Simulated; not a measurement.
# What PBE and RPA@PBE cost for C4H2FeO4

C4H2FeO4 has 11 atoms, and is taken here as neutral and with spin multiplicity 1. A run at the RPA@PBE/def2-TZVP level (305 basis functions) needed 13 s, on 4 threads of an Arm Neoverse V1, building on an earlier run. Every run below took under a minute.

Neighbour distances: Fe–C 1.80 to 1.82 Å, C–O 1.14 Å, Fe–H 1.52 Å. Single points, run with an electronic-structure code. Settings: def2-TZVP (305 functions); no search from other starts; started from an earlier run. Hardware for each run: 4 threads of an Arm Neoverse V1.

| Method | Energy (hartree) | Correlation energy (hartree) | HOMO–LUMO gap (eV) | Dipole (D) | Wall time | Notes |
| --- | --- | --- | --- | --- | --- | --- |
| PBE-D4 | −1717.84700 | – | 4.84 | 0.03 | 5.5 s | also forces |
| revPBE-D4 | −1718.35885 | – | 4.85 | – | 3.9 s |  |
| r²SCAN-D4 | −1718.29190 | – | 5.29 | – | 8.0 s |  |
| HF | −1714.52322 | – | 13.14 | – | 7.0 s |  |
| PBE0-D4 | −1717.75664 | – | 7.51 | – | 8.0 s |  |
| B2PLYP | −1718.04426 | – | – | – | 14 s | 13 frozen orbitals |
| MP2 | −1716.81816 | −2.29492 | – | – | 11 s | 13 frozen orbitals |
| RPA@PBE | −1717.60621 | −3.31070 | – | – | 13 s | 13 frozen orbitals |

No ratio to PBE-D4 is drawn for the higher levels, since the runs differ in settings.

The RPA@PBE run was launched with `dft run in.yaml --threads 4 --pin off --events-out ev --progress --plain --max-ram 4787MiB`.

Each time is the wall time of a single run on a shared host, where other jobs can slow it. The times of the program are those of a development build of December 2026. Results belong to these settings; their convergence is not shown here.
